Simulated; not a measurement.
C2H3FN2 at 11 levels of theory: results, times and hardware

C2H3FN2 has 8 atoms, and is taken here as neutral and with spin multiplicity 1. A run at the CCSD(T)/def2-TZVPP level (197 basis functions) took 79 s, on 2 threads of an Arm Neoverse V2. Every run below took under five minutes.

Neighbour distances: C–F 1.34 Å, C–N 1.25 to 1.29 Å, C–C 1.47 Å, N–H 1.01 to 1.02 Å. Single points, computed with an electronic-structure code. Each run used 2 threads of an Arm Neoverse V2.

Method      Basis                       Energy (hartree)  Correlation energy (hartree)  HOMO–LUMO gap (eV)  Dipole (D)  Wall time  Notes
LDA         def2-TZVPP (197 functions)  −285.17726        –                             2.47                –           1.2 s
revPBE-D4   def2-TZVPP (197 functions)  −287.33734        –                             2.69                –           1.9 s
B97M-V      def2-TZVPP (197 functions)  −287.35123        –                             3.41                –           8.0 s
r²SCAN-D4   def2-TZVPP (197 functions)  −287.25692        –                             3.11                2.91        3.7 s      also forces
HSE06-D4    def2-TZVPP (197 functions)  −287.07789        –                             4.27                –           2.6 s
PBE0-D4     def2-TZVPP (197 functions)  −287.09162        –                             5.06                –           2.3 s
r²SCAN0-D4  def2-TZVPP (197 functions)  −287.21342        –                             5.36                –           3.7 s
B2PLYP      def2-TZVPP (197 functions)  −287.19841        –                             –                   –           4.8 s      5 frozen orbitals
MP2         def2-QZVPP (375 functions)  −286.89350        −1.02086                      –                   –           15 s       5 frozen orbitals
RPA@PBE     def2-TZVPP (197 functions)  −287.28094        −1.48230                      –                   –           4.3 s      5 frozen orbitals
CCSD(T)     def2-TZVPP (197 functions)  −286.87063        −1.01030                      –                   –           79 s       5 frozen orbitals

On like hardware and at like settings, B2PLYP/def2-TZVPP took about 3.9 times as long as LDA/def2-TZVPP, RPA@PBE/def2-TZVPP about 3.5 times and CCSD(T)/def2-TZVPP about 65 times. No ratio to LDA/def2-TZVPP is drawn for r²SCAN-D4/def2-TZVPP or MP2/def2-QZVPP, since the runs differ in settings.

The CCSD(T)/def2-TZVPP run was launched with:
    dft run in.yaml --threads 2 --pin off --events-out ev --progress --plain --max-ram 4352MiB

Each time is the wall time of a single run on a host shared with other jobs, which makes it rough. The program was a development build of December 2026, and later builds may differ in speed. Unless noted, its times include a search for a lower state from other starts. The results hold for the settings shown, and need not be converged.
